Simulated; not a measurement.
# How long does PBE0 take for Cd2SCl2?

Cd2SCl2 has 5 atoms, and is taken here with a charge of −1 and with spin multiplicity 2. A run at the PBE0-D4/def2-TZVPD level (218 basis functions) took 17 s, on 4 threads of an Arm Neoverse V1, building on an earlier run. Every run below took under a minute.

Neighbour distances: Cd–Cd 3.47 Å, Cd–Cl 2.29 Å, Cd–S 2.33 Å. Single points, run with an electronic-structure code. Settings: def2-TZVPD (218 functions); unrestricted; no search from other starts; core potential; started from an earlier run. Each run used 4 threads of an Arm Neoverse V1.
- PBE-D4: 6.5 s; energy −1653.84815 hartree
- r²SCAN-D4: 20 s; energy −1654.40775 hartree
- PBE0-D4: 17 s; energy −1653.92697 hartree

No ratio to PBE-D4 is drawn for r²SCAN-D4 or PBE0-D4, because of a start from an earlier run. The highest filled level lies above zero in at least one run, where the extra charge is then held only by the finite basis.

The PBE0-D4 run was launched with `dft run in.yaml --threads 4 --pin off --events-out ev --progress --plain --max-ram 3916MiB`.

Each time is the wall time of a single run on a shared host, where other jobs can slow it. The program was a development build of December 2026, and later builds may differ in speed. Results belong to these settings; their convergence is not shown here.
